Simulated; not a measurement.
# C5H2BrNSe: results and run times by method

C5H2BrNSe (SMILES C#Cc1ncc(Br)[se]1) has 10 atoms, and is taken here as neutral and with spin multiplicity 1. A run at the CCSD(T)/def2-SVP level (158 basis functions) took 72 s, on 4 threads of an Arm Neoverse V1. Every run below took under five minutes.

Neighbour distances include: C–Br 1.88 Å, C–Se 1.88 to 1.92 Å, C–N 1.30 to 1.36 Å, C–C 1.21 to 1.42 Å. Single points, computed with an electronic-structure code. Each run used 4 threads of an Arm Neoverse V1.

| Method | Basis | Energy (hartree) | Correlation energy (hartree) | Wall time | Notes |
| --- | --- | --- | --- | --- | --- |
| MP2 | def2-TZVPP (310 functions) | −5218.70790 | −1.51640 | 17 s | 24 frozen orbitals |
| CCSD(T) | def2-SVP (158 functions) | −5217.63204 | −1.33249 | 72 s | 24 frozen orbitals |

No ratio is drawn from the two times, since the runs differ in settings.

Another geometry was used too. Neighbour distances include: C–Br 1.88 Å, C–Se 1.88 to 1.93 Å, C–N 1.28 to 1.34 Å, C–C 1.20 to 1.40 Å. Single point, computed with an electronic-structure code. Settings: def2-SVP (158 functions); no search from other starts. r²SCAN-D4 took 2.7 s on 4 threads of an Arm Neoverse V1. Result: energy −5221.16576 hartree.

The CCSD(T)/def2-SVP run was launched with `dft run input.yaml --threads 4 --pin off --max-ram 7830MiB --events-out events.jsonl --progress --plain --runs-dir runs`.

Each time is the wall time of a single run on a host shared with other jobs, which makes it rough. The program was a development build of December 2026, and later builds may differ in speed. Unless noted, its times include a search for a lower state from other starts. Results belong to these settings; their convergence is not shown here.
